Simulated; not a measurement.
# The cost of calculations on Si2NH2

Si2NH2 has 5 atoms, and is taken here as neutral and with spin multiplicity 2. A run at the CCSD(T)/def2-TZVPP level (143 basis functions) needed 38 s, on 2 threads of an Arm Neoverse V1. Every run below took under a minute.

Neighbour distances: Si–Si 2.27 Å, Si–N 1.69 Å, Si–H 1.51 Å. Single points, run with an electronic-structure code. Settings: def2-TZVPP (143 functions); unrestricted. Each run used 2 threads of an Arm Neoverse V1.
- PBE-D4: 3.8 s; energy −634.51952 hartree
- r²SCAN-D4: 8.5 s; energy −634.79052 hartree
- B3LYP-D4: 4.2 s; energy −634.91696 hartree
- PBE0-D4: 3.9 s; energy −634.56456 hartree
- ωB97M-V: 14 s; energy −634.80895 hartree
- CCSD(T) (11 frozen orbitals): 38 s; energy −633.86409 hartree, correlation energy −0.45273 hartree

No ratio to PBE-D4 is drawn for the higher levels, because of different settings or searches for a lower state. ⟨S²⟩ of the unrestricted determinant reaches 1.09, against 0.75 for a pure spin state. The T1 diagnostic reaches 0.047, so coupled cluster is less dependable here than usual.

The CCSD(T) run was launched with `dft run in.yaml --threads 2 --pin off --events-out ev --progress --plain --max-ram 4352MiB`.

Each time is the wall time of a single run on a host shared with other jobs, which makes it rough. The program was a development build of December 2026, and later builds may differ in speed. Unless noted, its times include a search for a lower state from other starts. Results belong to these settings; their convergence is not shown here.
